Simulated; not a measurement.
# How long does CCSD(T) take for C2H8B2Ca?

C2H8B2Ca has 13 atoms, and is taken here as neutral and with spin multiplicity 1. A run at the CCSD(T)/def2-SVP level (120 basis functions) finished in 15 s, on 2 threads of an Arm Neoverse V2. Every run below took under a minute.

Neighbour distances include: Ca–C 2.68 Å, Ca–B 2.69 to 3.07 Å, C–C 1.51 Å, B–C 1.48 to 1.70 Å. Single points, run with an electronic-structure code. Each run used 2 threads of an Arm Neoverse V2.
- PBE0 (def2-TZVPD, 256 functions; also forces): 10 s; energy −807.97949 hartree, HOMO–LUMO gap 4.88 eV, dipole 1.03 D
- MP2 (def2-TZVPP, 272 functions; 9 frozen orbitals): 6.3 s; energy −807.32858 hartree, correlation energy −0.80097 hartree
- CCSD(T) (def2-SVP, 120 functions; 9 frozen orbitals): 15 s; energy −807.00213 hartree, correlation energy −0.69952 hartree

No ratio to PBE0/def2-TZVPD is drawn for MP2/def2-TZVPP or CCSD(T)/def2-SVP, since the runs differ in settings.

The CCSD(T)/def2-SVP run was launched with `dft run input.yaml --threads 2 --pin off --max-ram 4350MiB --events-out events.jsonl --progress --plain --runs-dir runs`.

Each time is the wall time of a single run on a shared host, where other jobs can slow it. The program was a development build of December 2026, and later builds may differ in speed. Unless noted, its times include a search for a lower state from other starts. Results belong to these settings; their convergence is not shown here.
